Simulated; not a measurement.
# How long does r²SCAN take for C6H11Si?

C6H11Si (SMILES CC#CC[Si+](C)C) has 18 atoms, and is taken here with a charge of +1 and with spin multiplicity 1. A run at the r²SCAN-D4/def2-SVP level (157 basis functions) finished in 1.6 s, on 4 threads of an AMD EPYC 7R43 (Zen 3). Every run below took under ten seconds.

Neighbour distances: Si–C 1.88 to 1.90 Å, C–C 1.20 to 1.46 Å, C–H 1.09 to 1.10 Å. Single points, computed with an electronic-structure code. Hardware for each run: 4 threads of an AMD EPYC 7R43 (Zen 3).

| Method | Basis | Energy (hartree) | Wall time | Notes |
| --- | --- | --- | --- | --- |
| r²SCAN-D4 | def2-SVP (157 functions) | −523.99303 | 1.6 s | no search from other starts |
| HF | STO-3G (50 functions) | −516.22874 | 0.22 s |  |

No cost ratio is given, since the runs differ in settings.

The r²SCAN-D4/def2-SVP run was launched with `dft run input.yaml --threads 4 --pin off --max-ram 7830MiB --events-out events.jsonl --progress --plain --runs-dir runs`.

Times are wall-clock times, each measured once on a host shared with other jobs, which makes it rough. The times of the program are those of a development build of December 2026. Unless noted, its times include a search for a lower state from other starts. Results belong to these settings; their convergence is not shown here.
